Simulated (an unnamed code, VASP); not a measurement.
# How long does HSE06 take for Ga32HO48?

The system is a supercell of composition Ga32HO48 with a charge of +1 per cell. A run at the HSE06 level (81 atoms, 1×1×1 k mesh) needed 2.1 min in the unnamed code, on 8 threads of an Intel Xeon Platinum 8259CL (Cascade Lake).

Cell: 81 atoms, edges of 10.798 Å, angles of 55.9°, 9.94 Å³ per atom. Single points with forces, run with the unnamed code. Settings: no spin polarisation. Hardware for each run: 8 threads of an Intel Xeon Platinum 8259CL (Cascade Lake).
- PBE (plane waves to 420 eV with PAW (an earlier set); 1×1×1 shifted mesh): 15 s; gap 3.00 eV, largest force 0.029 eV/Å
- r²SCAN (plane waves to 500 eV with PAW (an earlier set); 1×1×1 mesh): 14 s; gap 3.18 eV, largest force 0.422 eV/Å
- HSE06 (plane waves to 420 eV with PAW (an earlier set); 1×1×1 mesh): 2.1 min; gap 4.26 eV, largest force 0.568 eV/Å

No ratio to PBE is drawn for r²SCAN or HSE06, since the runs differ in settings.

The cell is the same as above. Single points with forces, stress and fields on a grid, computed with VASP 6.6.1. Settings: plane waves to 520 eV with PAW (Ga_d, H, O); a 1×1×1 k mesh; no spin polarisation.
- PBE: largest force 0.098 eV/Å
- HSE06 (PRECFOCK = Fast): largest force 0.457 eV/Å

The HSE06 (unnamed code) run was launched with `dft run input.yaml --threads 8 --pin off --max-ram 19783MiB --backend cpu --events-out ev --progress --plain --runs-dir out`.

Times are wall-clock times, each measured once on a host shared with other jobs, which makes it rough. The times of the unnamed code are those of a development build of December 2026. Gaps lie between the cell's highest filled and lowest empty level on the k mesh. The 1×1×1 mesh is coarse, and a denser one would cost more. The results hold for the settings shown, and need not be converged.
